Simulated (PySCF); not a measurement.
# Timings for C9H17Ga: PBE and PBE0

C9H17Ga (SMILES C1CC[CH]([Ga]2[CH2]CC[CH2]2)C1) has 27 atoms, and is taken here as neutral and with spin multiplicity 1. An NMR calculation at the PBE0/pcSseg-1 level (279 basis functions) finished in 1.7 min in PySCF, on 1 thread of an AMD EPYC 7R43 (Zen 3). Every run below took under five minutes.

Neighbour distances: Ga–C 1.98 to 1.99 Å, C–C 1.52 to 1.55 Å, C–H 1.10 to 1.11 Å. NMR calculations, computed with PySCF 2.14.0 (with in-house routines). Settings: pcSseg-1 (279 functions); density fitting. Each one ran with 1 thread of an AMD EPYC 7R43 (Zen 3).
- PBE: 2.1 min; mean C shielding 150.1 ppm, mean H shielding 29.73 ppm, HOMO–LUMO gap 3.97 eV
- PBE0 (also field gradients and fields on a grid): 1.7 min; mean C shielding 157.2 ppm, mean H shielding 29.93 ppm, HOMO–LUMO gap 5.95 eV

No ratio is drawn from the two times, since the runs differ in settings.

Each time is the wall time of a single run on a shared host, where other jobs can slow it. Results belong to these settings; their convergence is not shown here.
